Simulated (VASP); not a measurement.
What PBE and HSE06 cost for Rb2KBeF6

The system is a crystal of composition Rb2KBeF6. A run at the HSE06 level (10 atoms, 2×2×2 k mesh) took 5.8 min in VASP, with 1 MPI rank on an AMD EPYC (Zen 5). Every run below took under ten minutes.

Cell: 10 atoms, space group Fm-3m, edges of 6.161 Å, angles of 60°, 16.54 Å³ per atom. Single points with forces and stress, computed with VASP 6.6.1. Settings: plane waves to 520 eV with PAW (Be, F, K_sv, Rb_sv); no spin polarisation.

Method  k mesh  Gap (eV)  Pressure (GPa)  Largest force (eV/Å)  Wall time  Hardware                                          Notes
PBE     4×4×4   none      −1.9            1.546                 64 s       1 MPI rank, Intel Xeon Platinum 8375C (Ice Lake)
HSE06   2×2×2   none      −3.3            1.715                 5.8 min    1 MPI rank, AMD EPYC (Zen 5)                      PRECFOCK = Fast

No ratio is drawn from the two times, since the runs differ in hardware and settings. The forces show that the atoms are well away from equilibrium. The time of HSE06 includes a first step with PBE, which took 31 s.

Each step of the HSE06 run was launched with:
    mpirun -np 1 vasp_std > vasp.out

Each time is the wall time of a single run on a host shared with other jobs, which makes it rough. The 2×2×2 mesh is coarse, and a denser one would cost more. Results belong to these settings; their convergence is not shown here.
